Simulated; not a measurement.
# C2H5BF at 3 levels of theory: results, times and hardware

C2H5BF (SMILES [CH2+]CBF) has 9 atoms, and is taken here with a charge of +1 and with spin multiplicity 1. A run at the CCSD(T)/def2-TZVP level (154 basis functions) finished in 20 s, on 2 threads of an Intel Xeon at 2.7 GHz.

Neighbour distances include: B–F 1.29 Å, C–C 1.37 Å, B–C 1.71 Å, C–H 1.09 to 1.11 Å. Single points, run with an electronic-structure code. Each one ran with 2 threads of an Intel Xeon at 2.7 GHz.
- PBE0 (def2-TZVPD, 196 functions; also forces): 3.0 s; energy −203.46644 hartree, HOMO–LUMO gap 6.33 eV
- CCSD(T) (def2-TZVP, 154 functions; 4 frozen orbitals): 20 s; energy −203.29229 hartree, correlation energy −0.70263 hartree

No ratio is drawn from the two times, since the runs differ in settings.

Another geometry was used too. Neighbour distances include: B–F 1.27 Å, C–C 1.37 Å, B–C 1.71 Å, C–H 1.08 to 1.10 Å. Single point, computed with an electronic-structure code. Settings: def2-SVP (81 functions); no search from other starts. r²SCAN-D4 took 0.96 s on 2 threads of an Intel Xeon at 2.7 GHz. Result: energy −203.34642 hartree.

The CCSD(T)/def2-TZVP run was launched with `dft run input.yaml --threads 2 --pin off --max-ram 4350MiB --events-out events.jsonl --progress --plain --runs-dir runs`.

Each time is the wall time of a single run on a shared host, where other jobs can slow it. The program was a development build of December 2026, and later builds may differ in speed. Unless noted, its times include a search for a lower state from other starts. Results belong to these settings; their convergence is not shown here.
